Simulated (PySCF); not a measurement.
# What CAM-B3LYP and PBE0 cost for CaH3SO

CaH3SO has 6 atoms, and is taken here with a charge of +1 and with spin multiplicity 1. An NMR calculation at the PBE0/aug-pcSseg-2 level (239 basis functions) took 18 s in PySCF, on 1 thread of an Arm Neoverse V2.

Neighbour distances: Ca–S 2.92 Å, Ca–O 1.92 Å, S–H 1.35 to 1.36 Å, O–H 0.96 Å. TDDFT calculation with polarisability, computed with PySCF 2.14.0 (with in-house routines). Settings: def2-SVPD (101 functions); density fitting. CAM-B3LYP (6 singlets and 2 triplets) took 4.7 s on 1 thread of an Arm Neoverse V2. Result: lowest singlet excitation 5.25 eV, HOMO–LUMO gap 8.35 eV.

The geometry is the same as above. NMR calculation with field gradients, run with PySCF 2.14.0 (with in-house routines). Settings: aug-pcSseg-2 (239 functions); density fitting. PBE0 took 18 s on 1 thread of an Arm Neoverse V2. Result: mean H shielding 29.07 ppm, HOMO–LUMO gap 6.38 eV.

Times are wall-clock times, each measured once on a host shared with other jobs, which makes it rough. Results belong to these settings; their convergence is not shown here.
